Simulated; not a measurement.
# The cost of calculations on ZnSnSiH2F

ZnSnSiH2F (SMILES [F][Sn](=[SiH2])[Zn]) has 6 atoms, and is taken here as neutral and with spin multiplicity 2. A run at the r²SCAN-D4/def2-SVP level (99 basis functions) needed 2.3 s, on 2 threads of an Intel Xeon 6975P-C (Granite Rapids).

Neighbour distances: Zn–Sn 2.64 Å, Sn–Si 2.52 Å, Sn–F 2.18 Å, Si–H 1.47 to 1.48 Å. Single points, computed with an electronic-structure code. Settings: unrestricted. Each one ran with 2 threads of an Intel Xeon 6975P-C (Granite Rapids).

| Method | Basis | Energy (hartree) | Wall time | Notes |
| --- | --- | --- | --- | --- |
| r²SCAN-D4 | def2-SVP (99 functions) | −2383.78198 | 2.3 s | no search from other starts; core potential |
| HF | STO-3G (61 functions) | −8105.47269 | 60 s |  |

No cost ratio is given, since the runs differ in settings. ⟨S²⟩ of the unrestricted determinant reaches 2.68, against 0.75 for a pure spin state.

The r²SCAN-D4/def2-SVP run was launched with `dft run input.yaml --threads 2 --pin off --max-ram 4350MiB --events-out events.jsonl --progress --plain --runs-dir runs`.

Times are wall-clock times, each measured once on a host shared with other jobs, which makes it rough. The times of the program are those of a development build of December 2026. Unless noted, its times include a search for a lower state from other starts. Results belong to these settings; their convergence is not shown here.
